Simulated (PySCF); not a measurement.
# How long does ωB97X take for C6H5F?

C6H5F (SMILES C=C1C=CC=C1F) has 12 atoms, and is taken here as neutral and with spin multiplicity 1. An NMR calculation at the ωB97X/aug-cc-pVDZ level (206 basis functions) finished in 48 s in PySCF, on 1 thread of an Intel Xeon Platinum 8259CL (Cascade Lake). Every run below took under a minute.

Neighbour distances: C–F 1.33 Å, C–C 1.34 to 1.47 Å, C–H 1.08 Å. NMR calculation, computed with PySCF 2.14.0 (with in-house routines). Settings: aug-cc-pVDZ (206 functions); density fitting. ωB97X took 48 s on 1 thread of an Intel Xeon Platinum 8259CL (Cascade Lake). Result: mean C shielding 69.4 ppm, mean H shielding 25.56 ppm, HOMO–LUMO gap 8.49 eV.

The geometry is the same as above. Single point, computed with PySCF 2.14.0 (with in-house routines). Settings: 6-31+G* (136 functions); density fitting. OLYP took 20 s on 1 thread of an Intel Xeon Platinum 8259CL (Cascade Lake). Result: energy −331.32855 hartree, HOMO–LUMO gap 2.26 eV, dipole 1.17 D.

Times are wall-clock times, each measured once on a shared host, where other jobs can slow it. The results hold for the settings shown, and need not be converged.
